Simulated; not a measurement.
# How long does CCSD(T) take for CH6BLiOSi?

CH6BLiOSi has 11 atoms, and is taken here as neutral and with spin multiplicity 1. A run at the CCSD(T)/def2-SVP level (99 basis functions) needed 8.7 s, on 2 threads of an Intel Xeon at 2.7 GHz. Every run below took under ten seconds.

Neighbour distances include: Si–O 1.71 Å, Si–C 1.87 Å, B–Si 2.33 Å, B–O 1.62 Å. Single points, computed with an electronic-structure code. Hardware for each run: 2 threads of an Intel Xeon at 2.7 GHz.

| Method | Basis | Energy (hartree) | Correlation energy (hartree) | HOMO–LUMO gap (eV) | Dipole (D) | Wall time | Notes |
| --- | --- | --- | --- | --- | --- | --- | --- |
| PBE0 | def2-TZVPD (228 functions) | −438.65613 | – | 5.92 | 5.04 | 7.5 s | also forces |
| MP2 | def2-TZVPP (238 functions) | −438.14975 | −0.70168 | – | – | 6.3 s | 8 frozen orbitals |
| CCSD(T) | def2-SVP (99 functions) | −437.77685 | −0.60104 | – | – | 8.7 s | 8 frozen orbitals |

No ratio to PBE0/def2-TZVPD is drawn for MP2/def2-TZVPP or CCSD(T)/def2-SVP, since the runs differ in settings.

The CCSD(T)/def2-SVP run was launched with `dft run input.yaml --threads 2 --pin off --max-ram 4350MiB --events-out events.jsonl --progress --plain --runs-dir runs`.

Times are wall-clock times, each measured once on a host shared with other jobs, which makes it rough. The program was a development build of December 2026, and later builds may differ in speed. Unless noted, its times include a search for a lower state from other starts. Results belong to these settings; their convergence is not shown here.
